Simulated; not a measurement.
# What HF and r²SCAN cost for CHFSiZn

CHFSiZn (SMILES [F][Zn][C]=[SiH-]) has 5 atoms, and is taken here with a charge of −1 and with spin multiplicity 2. A run at the r²SCAN-D4/def2-SVPD level (109 basis functions) needed 2.5 s, on 2 threads of an Intel Xeon 6975P-C (Granite Rapids). Every run below took under ten seconds.

Neighbour distances: Zn–F 2.11 Å, Zn–C 2.29 Å, Si–C 1.70 Å, Si–H 1.48 Å. Single points, run with an electronic-structure code. Settings: unrestricted. Each run used 2 threads of an Intel Xeon 6975P-C (Granite Rapids).

| Method | Basis | Energy (hartree) | Wall time | Notes |
| --- | --- | --- | --- | --- |
| r²SCAN-D4 | def2-SVPD (109 functions) | −2206.79483 | 2.5 s | no search from other starts |
| HF | STO-3G (38 functions) | −2178.70295 | 5.4 s |  |

No ratio is drawn from the two times, since the runs differ in settings. ⟨S²⟩ of the unrestricted determinant reaches 2.96, against 0.75 for a pure spin state.

The r²SCAN-D4/def2-SVPD run was launched with `dft run input.yaml --threads 2 --pin off --max-ram 4350MiB --events-out events.jsonl --progress --plain --runs-dir runs`.

Each time is the wall time of a single run on a host shared with other jobs, which makes it rough. The times of the program are those of a development build of December 2026. Unless noted, its times include a search for a lower state from other starts. Results belong to these settings; their convergence is not shown here.
